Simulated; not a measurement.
# What PBE and CCSD(T) cost for CH8O2Si2

CH8O2Si2 (SMILES OC([SiH3])O[SiH3]) has 13 atoms, and is taken here as neutral and with spin multiplicity 1. A run at the CCSD(T)/def2-TZVPP level (289 basis functions) finished in 5.6 min, on 4 threads of an Arm Neoverse V1. Every run below took under ten minutes.

Neighbour distances include: Si–O 1.66 Å, Si–C 1.91 Å, C–O 1.41 Å, Si–H 1.48 to 1.49 Å. Single points, run with an electronic-structure code. Hardware for each run: 4 threads of an Arm Neoverse V1.

| Method | Basis | Energy (hartree) | Correlation energy (hartree) | HOMO–LUMO gap (eV) | Dipole (D) | Wall time | Notes |
| --- | --- | --- | --- | --- | --- | --- | --- |
| PBE-D4 | def2-TZVPP (289 functions) | −771.94515 | – | 5.77 | 0.51 | 3.4 s | also forces |
| r²SCAN-D4 | def2-TZVPP (289 functions) | −772.31022 | – | 6.50 | 0.54 | 7.0 s | also forces |
| PBE0-D4 | def2-TZVPP (289 functions) | −772.01067 | – | 8.04 | – | 4.6 s |  |
| ωB97M-V | def2-TZVPP (289 functions) | −772.34240 | – | 11.95 | 0.57 | 17 s | also forces |
| ωB97X-V | def2-TZVPP (289 functions) | −772.31138 | – | 12.40 | – | 12 s |  |
| B2PLYP | def2-TZVPP (289 functions) | −772.08340 | – | – | – | 8.5 s | 13 frozen orbitals |
| MP2 | def2-QZVPP (551 functions) | −771.23486 | −0.96929 | – | – | 36 s | 13 frozen orbitals |
| CCSD(T) | def2-TZVPP (289 functions) | −771.22590 | −0.98782 | – | – | 5.6 min | 13 frozen orbitals |

With matching settings and hardware, r²SCAN-D4/def2-TZVPP took about 2.1 times as long as PBE-D4/def2-TZVPP, and ωB97M-V/def2-TZVPP about 5.0 times. No ratio to PBE-D4/def2-TZVPP is drawn for the other higher levels, since the runs differ in settings.

The CCSD(T)/def2-TZVPP run was launched with `dft run in.yaml --threads 4 --pin off --events-out ev --progress --plain --max-ram 10444MiB`.

Times are wall-clock times, each measured once on a host shared with other jobs, which makes it rough. The program was a development build of December 2026, and later builds may differ in speed. Unless noted, its times include a search for a lower state from other starts. Results belong to these settings; their convergence is not shown here.
